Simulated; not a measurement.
# Si47C47As at 3 levels of theory: results, times and hardware

The system is a supercell of composition Si47C47As with a charge of +1 per cell. A run at the HSE06 level (95 atoms, 1×1×1 shifted k mesh) needed 3.2 min, on 8 threads of an Arm Neoverse V1, building on an earlier run.

Cell: 95 atoms, edges of 10.718, 10.718 and 10.129 Å, angles of 90°, 90° and 120°, 10.61 Å³ per atom. Single points with forces, computed with an electronic-structure code. Settings: a 1×1×1 shifted k mesh; no spin polarisation. Hardware for each run: 8 threads of an Arm Neoverse V1.

| Method | Basis | Gap (eV) | Largest force (eV/Å) | Wall time | Notes |
| --- | --- | --- | --- | --- | --- |
| PBE | PAW (an earlier set), 420 eV | 1.15 | 0.016 | 13 s | started from an earlier run |
| r²SCAN | PAW (an earlier set), 500 eV | 1.34 | 0.392 | 20 s |  |
| HSE06 | PAW (an earlier set), 420 eV | 1.83 | 0.560 | 3.2 min | started from an earlier run; also populations and analysis of states |

No ratio to PBE is drawn for r²SCAN or HSE06, since the runs differ in settings. From PBE to HSE06 the gap goes from 1.15 to 1.83 eV.

The HSE06 run was launched with `dft run input.yaml --threads 8 --pin off --max-ram 19783MiB --backend cpu --events-out ev --progress --plain --runs-dir out`.

Each time is the wall time of a single run on a host shared with other jobs, which makes it rough. The times of the program are those of a development build of December 2026. Gaps lie between the cell's highest filled and lowest empty level on the k mesh. Results belong to these settings; their convergence is not shown here.
